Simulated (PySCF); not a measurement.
# What BP86 and CAM-B3LYP cost for C7H12O

C7H12O (SMILES CC1(C)CCC(=O)C1) has 20 atoms, and is taken here as neutral and with spin multiplicity 1. An NMR calculation at the CAM-B3LYP/pcSseg-1 level (196 basis functions) finished in 46 s in PySCF, on 1 thread of an Arm Neoverse V1. Every run below took under a minute.

Neighbour distances: C–O 1.20 Å, C–C 1.51 to 1.54 Å, C–H 1.09 Å. NMR calculations, run with PySCF 2.14.0 (with in-house routines). Settings: pcSseg-1 (196 functions); density fitting. Each run used 1 thread of an Arm Neoverse V1.
- BP86: 48 s; mean C shielding 115.7 ppm, mean H shielding 30.09 ppm, HOMO–LUMO gap 3.89 eV
- CAM-B3LYP: 46 s; mean C shielding 118.7 ppm, mean H shielding 30.23 ppm, HOMO–LUMO gap 9.19 eV

With matching settings and hardware, CAM-B3LYP took about as long as BP86.

Times are wall-clock times, each measured once on a shared host, where other jobs can slow it. The results hold for the settings shown, and need not be converged.
